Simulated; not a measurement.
# Timings for B2SiH5F: HF and r²SCAN

B2SiH5F (SMILES B[BH-](F)[SiH2+]) has 9 atoms, and is taken here as neutral and with spin multiplicity 1. A run at the r²SCAN-D4/def2-SVP level (85 basis functions) took 1.3 s, on 2 threads of an Arm Neoverse V1.

Neighbour distances include: B–Si 1.94 Å, B–F 1.43 Å, B–B 1.69 Å, Si–H 1.48 Å. Single points, computed with an electronic-structure code. Each run used 2 threads of an Arm Neoverse V1.

| Method | Basis | Energy (hartree) | Wall time | Notes |
| --- | --- | --- | --- | --- |
| r²SCAN-D4 | def2-SVP (85 functions) | −441.65532 | 1.3 s | no search from other starts |
| HF | STO-3G (29 functions) | −435.21142 | 0.10 s |  |

No cost ratio is given, since the runs differ in settings.

The r²SCAN-D4/def2-SVP run was launched with `dft run input.yaml --threads 2 --pin off --max-ram 4350MiB --events-out events.jsonl --progress --plain --runs-dir runs`.

Each time is the wall time of a single run on a host shared with other jobs, which makes it rough. The program was a development build of December 2026, and later builds may differ in speed. Unless noted, its times include a search for a lower state from other starts. The results hold for the settings shown, and need not be converged.
